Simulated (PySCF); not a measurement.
# What PBE and PBE0 cost for C5H11FS

C5H11FS (SMILES CCSCCCF) has 18 atoms, and is taken here as neutral and with spin multiplicity 1. An NMR calculation at the PBE0/pcSseg-1 level (181 basis functions) finished in 23 s in PySCF, on 1 thread of an Arm Neoverse V2.

Neighbour distances: C–S 1.82 to 1.83 Å, C–F 1.38 Å, C–C 1.52 Å, C–H 1.09 Å. NMR calculations, run with PySCF 2.14.0 (with in-house routines). Settings: pcSseg-1 (181 functions); density fitting. Each run used 1 thread of an Arm Neoverse V2.

| Method | Mean C shielding (ppm) | Mean H shielding (ppm) | HOMO–LUMO gap (eV) | Wall time | Notes |
| --- | --- | --- | --- | --- | --- |
| PBE | 141.6 | 29.08 | 5.29 | 29 s |  |
| PBE0 | 147.8 | 29.24 | 7.50 | 23 s | also field gradients |

No ratio is drawn from the two times, since the runs differ in settings.

Times are wall-clock times, each measured once on a host shared with other jobs, which makes it rough. The results hold for the settings shown, and need not be converged.
